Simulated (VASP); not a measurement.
# What PBEsol and HSE06 cost for K8MgZn7F24

The system is a periodic cell of composition K8MgZn7F24. A run at the HSE06 level (40 atoms, 1×1×1 k mesh) finished in 16 min in VASP, with 1 MPI rank on an Intel Xeon Platinum 8375C (Ice Lake).

Cell: 40 atoms, edges of 8.090 Å, angles of 90°, 13.24 Å³ per atom. Single points with forces and stress, run with VASP 6.6.1. Settings: plane waves to 520 eV with PAW (F, K_sv, Mg, Zn); no spin polarisation.
- PBEsol (1×1×1 shifted mesh; symmetry off): 11 min with 1 MPI rank on an Intel Xeon Platinum 8488C (Sapphire Rapids); gap 4.98 eV, pressure 0.3 GPa, largest force 0.074 eV/Å
- HSE06 (1×1×1 mesh; PRECFOCK = Fast; also fields on a grid): 16 min with 1 MPI rank on an Intel Xeon Platinum 8375C (Ice Lake); gap 6.44 eV, pressure 1.8 GPa, largest force 0.158 eV/Å

No cost ratio is given, since the runs differ in hardware and settings. The time of HSE06 includes a first step with PBE, which took 2.9 min.

Each step of the HSE06 run was launched with `mpirun -np 1 vasp_gam > vasp.out`.

Each time is the wall time of a single run on a shared host, where other jobs can slow it. Gaps are read on the k mesh, which can miss the band edges. The 1×1×1 mesh is coarse, and a denser one would cost more. The results hold for the settings shown, and need not be converged.
